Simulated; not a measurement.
# Ga48NHO71 at 2 levels of theory: results, times and hardware

The system is a supercell of composition Ga48NHO71. A run at the HSE06 level (121 atoms, 1×1×1 shifted k mesh) finished in 55 s, on one NVIDIA GB200 GPU and 8 threads of an Arm Neoverse V2. Every run below took under a minute.

Cell: 121 atoms, edges of 12.277, 9.142 and 11.621 Å, angles of 90°, 103.7° and 90°, 10.47 Å³ per atom. Single point with forces, populations and analysis of states, run with an electronic-structure code. Settings: plane waves to 420 eV with PAW; a 1×1×1 shifted k mesh; no spin polarisation; symmetry off. HSE06 took 55 s on one NVIDIA GB200 GPU and 8 threads of an Arm Neoverse V2. Result: gap 5.07 eV, largest force 0.704 eV/Å.

The forces show that the atoms are well away from equilibrium.

Starting cell: 121 atoms, edges of 12.277, 9.142 and 11.621 Å, angles of 90°, 103.7° and 90°, 10.47 Å³ per atom. Its atoms' positions may differ from those above. Relaxation of the atoms, computed with an electronic-structure code. Further output: populations. Settings: plane waves to 420 eV with PAW; a 1×1×1 shifted k mesh; no spin polarisation; symmetry off. PBEsol took 17 s on one NVIDIA GB200 GPU and 8 threads of an Arm Neoverse V2. Result: gap 3.21 eV.

The HSE06 run was launched with `dft run in.yaml --threads 8 --pin off --max-ram 118750MiB --runs-dir r --events-out ev --progress --plain --backend cuda --devices 0, --max-vram 170GiB`.

Each time is the wall time of a single run on a host shared with other jobs, which makes it rough. Other jobs may have used the GPU too. The times of the program are those of a development build of December 2026. Gaps lie between the cell's highest filled and lowest empty level on the k mesh. The results hold for the settings shown, and need not be converged.
